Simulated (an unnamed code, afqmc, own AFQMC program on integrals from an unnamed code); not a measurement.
# What PBE cost for MnO

MnO has 2 atoms, and is taken here with a charge of +1 and with spin multiplicity 1.

Neighbour distances: Mn–O 1.48 Å. Single points, computed with the unnamed code. Settings: def2-SVP (45 functions). Each one ran with 1 thread of an Arm Neoverse V1.

| Method | Energy (hartree) | Correlation energy (hartree) | Wall time | Notes |
| --- | --- | --- | --- | --- |
| PBE | −1225.31226 | – | 28 s | unrestricted |
| B97M-V | −1225.30755 | – | 2.3 min | unrestricted |
| r²SCAN | −1225.55643 | – | 85 s | unrestricted |
| HF | −1223.98205 | – | 9.0 s | unrestricted |
| B3LYP | −1225.61962 | – | 35 s | unrestricted |
| PBE0 | −1225.29209 | – | 29 s | unrestricted |
| ωB97M-V | −1225.49234 | – | 1.9 min | unrestricted |
| B2PLYP | −1225.24832 | – | 41 s | 10 frozen orbitals; unrestricted |
| MP2 | −1224.45745 | −0.57779 | 3.9 s | no frozen orbitals |
| RPA@PBE | −1224.48277 | −0.61395 | 32 s | 10 frozen orbitals; unrestricted |

No ratio to PBE is drawn for the higher levels, because of different settings or searches for a lower state. ⟨S²⟩ of the unrestricted determinant reaches 2.56, against 0.00 for a pure spin state.

The geometry is the same as above. Single point, run with afqmc (an in-house AFQMC program). Settings: def2-TZVP (76 functions); 12 correlated electrons; integrals made beforehand; AFQMC/HF (phaseless, with the HF trial state; statistical error 1.48 millihartree). Result: energy −1224.65159 hartree.

The AFQMC/HF/def2-TZVP run was launched with `afqmc ham --method phaseless --trial hf --walkers 4000 --populations 20 --least-time 40 --time-step 0.005 --steps-per-block 20 --equilibration-blocks 160 --max-blocks 4000 --target-error 0.0010500000000000002 --factor-cut 1e-05 --seed 8571 --taylor-order 6`.

Times are wall-clock times, each measured once on a host shared with other jobs, which makes it rough. The unnamed code was a development build of December 2026, and later builds may differ in speed. Unless noted, its times include a search for a lower state from other starts. Results belong to these settings; their convergence is not shown here.
